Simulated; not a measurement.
# What LDA and B3LYP cost for SiH2ClF3

SiH2ClF3 has 7 atoms, and is taken here as neutral and with spin multiplicity 1. A geometry optimisation at the B3LYP-D4/def2-SVP level (88 basis functions) took 16 s, on 2 threads of an Intel Xeon 6975P-C (Granite Rapids).

Neighbour distances at the start: Si–Cl 2.09 Å, Si–F 1.60 Å, H–H 0.72 Å. No bond of normal length joins SiClF3 and H2, which come within 2.02 Å. Geometry optimisation, run with an electronic-structure code. Settings: def2-SVP (88 functions). B3LYP-D4 took 16 s on 2 threads of an Intel Xeon 6975P-C (Granite Rapids). Result: energy −1050.19365 hartree, dipole 0.68 D.

Neighbour distances at the start: Si–Cl 2.08 Å, Si–F 1.59 Å, H–H 0.73 Å. No bond of normal length joins SiClF3 and H2, which come within 1.98 Å. Geometry optimisation, run with an electronic-structure code. Settings: def2-SVP (88 functions). LDA took 10 s on 2 threads of an Arm Neoverse V1. Result: energy −1045.58251 hartree, dipole 0.68 D.

The B3LYP-D4 run was launched with `dft run input.yaml --threads 2 --pin off --max-ram 3072MiB --backend cpu --events-out ev --progress --plain --runs-dir out`.

Each time is the wall time of a single run on a host shared with other jobs, which makes it rough. The program was a development build of December 2026, and later builds may differ in speed. Unless noted, its times include a search for a lower state from other starts. Results belong to these settings; their convergence is not shown here.
